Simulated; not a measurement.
# How long does CCSD(T) take for Pt2Sn?

Pt2Sn has 3 atoms, and is taken here with a charge of +1 and with spin multiplicity 2. A run at the CCSD(T)/def2-TZVP level (130 basis functions) took 83 s, on 4 threads of an Arm Neoverse V2, building on an earlier run. Every run below took under five minutes.

Neighbour distances: Pt–Sn 2.38 Å. Single points, computed with an electronic-structure code. Settings: def2-TZVP (130 functions); unrestricted; no search from other starts; core potential; started from an earlier run. Hardware for each run: 4 threads of an Arm Neoverse V2.
- LDA: 1.5 s; energy −452.08152 hartree
- PBE-D4 (also forces): 3.0 s; energy −452.85747 hartree
- B97M-V: 12 s; energy −452.71005 hartree
- r²SCAN-D4: 19 s; energy −452.93149 hartree
- PBE0-D4: 9.0 s; energy −452.73923 hartree
- CCSD(T) (4 frozen orbitals): 83 s; energy −451.07319 hartree, correlation energy −1.08936 hartree

No ratio to PBE-D4 is drawn for the higher levels, since the runs differ in settings.

The CCSD(T) run was launched with `dft run in.yaml --threads 4 --pin off --events-out ev --progress --plain --max-ram 3916MiB`.

Each time is the wall time of a single run on a shared host, where other jobs can slow it. The times of the program are those of a development build of December 2026. The results hold for the settings shown, and need not be converged.
